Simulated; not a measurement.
# Timings for CHBrSe: LDA and CAM-B3LYP

CHBrSe has 4 atoms, and is taken here with a charge of −1 and with spin multiplicity 2. A run at the CAM-B3LYP/aug-cc-pVDZ level (104 basis functions) needed 4.5 s, on 2 threads of an Arm Neoverse V1.

Neighbour distances: C–Br 1.88 Å, C–Se 1.74 Å, C–H 1.09 Å. Single points with forces, run with an electronic-structure code. Each run used 2 threads of an Arm Neoverse V1.

| Method | Basis | Energy (hartree) | Wall time | Notes |
| --- | --- | --- | --- | --- |
| LDA | aug-pcseg-2 (187 functions) | −5007.19779 | 6.5 s | unrestricted |
| CAM-B3LYP | aug-cc-pVDZ (104 functions) | −5014.57236 | 4.5 s | restricted open-shell |

No ratio is drawn from the two times, since the runs differ in settings.

The CAM-B3LYP/aug-cc-pVDZ run was launched with `dft run in.yaml --threads 2 --pin off --events-out ev --progress --plain --max-ram 4352MiB`.

Each time is the wall time of a single run on a host shared with other jobs, which makes it rough. The times of the program are those of a development build of December 2026. Unless noted, its times include a search for a lower state from other starts. Results belong to these settings; their convergence is not shown here.
